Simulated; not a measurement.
AlBSiHO: results and run times by method

AlBSiHO (SMILES O=[B][Al][SiH]) has 5 atoms, and is taken here as neutral and with spin multiplicity 2. A run at the r²SCAN-D4/def2-SVP level (69 basis functions) needed 3.9 s, on 1 thread of an Intel Xeon at 2.7 GHz. Every run below took under ten seconds.

Neighbour distances: Al–Si 2.32 Å, Al–B 2.18 Å, B–O 1.21 Å, Si–H 1.56 Å. Single points, run with an electronic-structure code. Settings: unrestricted. Hardware for each run: 1 thread of an Intel Xeon at 2.7 GHz.

Method     Basis                    Energy (hartree)  Wall time  Notes
r²SCAN-D4  def2-SVP (69 functions)  −632.19957        3.9 s      no search from other starts
HF         STO-3G (29 functions)    −623.31237        0.47 s

No ratio is drawn from the two times, since the runs differ in settings.

The r²SCAN-D4/def2-SVP run was launched with:
    dft run input.yaml --threads 1 --pin off --max-ram 2610MiB --events-out events.jsonl --progress --plain --runs-dir runs

Each time is the wall time of a single run on a shared host, where other jobs can slow it. The program was a development build of December 2026, and later builds may differ in speed. Unless noted, its times include a search for a lower state from other starts. Results belong to these settings; their convergence is not shown here.
